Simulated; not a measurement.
# Timings for BSnPH8: r²SCAN and PBE0

BSnPH8 (SMILES [BH3-][PH2+][SnH3]) has 11 atoms, and is taken here as neutral and with spin multiplicity 3, which need not be its ground state. A run at the PBE0/def2-TZVPD level (208 basis functions) took 18 s, on 2 threads of an Arm Neoverse V2. Every run below took under a minute.

Neighbour distances include: Sn–P 2.52 Å, B–P 1.94 Å, Sn–H 1.70 to 1.71 Å, P–H 1.42 Å. Single point, computed with an electronic-structure code. Settings: def2-TZVPD (208 functions); unrestricted; core potential. PBE0 took 18 s on 2 threads of an Arm Neoverse V2. Result: energy −584.92386 hartree.

Another geometry was used too. Neighbour distances include: Sn–P 2.50 Å, B–P 1.93 Å, Sn–H 1.67 to 1.68 Å, P–H 1.39 Å. Single point, run with an electronic-structure code. Settings: def2-SVP (98 functions); unrestricted; no search from other starts; core potential. r²SCAN-D4 took 4.2 s on 2 threads of an Arm Neoverse V2. Result: energy −584.95761 hartree.

The PBE0/def2-TZVPD run was launched with `dft run input.yaml --threads 2 --pin off --max-ram 4350MiB --events-out events.jsonl --progress --plain --runs-dir runs`.

Times are wall-clock times, each measured once on a shared host, where other jobs can slow it. The program was a development build of December 2026, and later builds may differ in speed. Unless noted, its times include a search for a lower state from other starts. The results hold for the settings shown, and need not be converged.
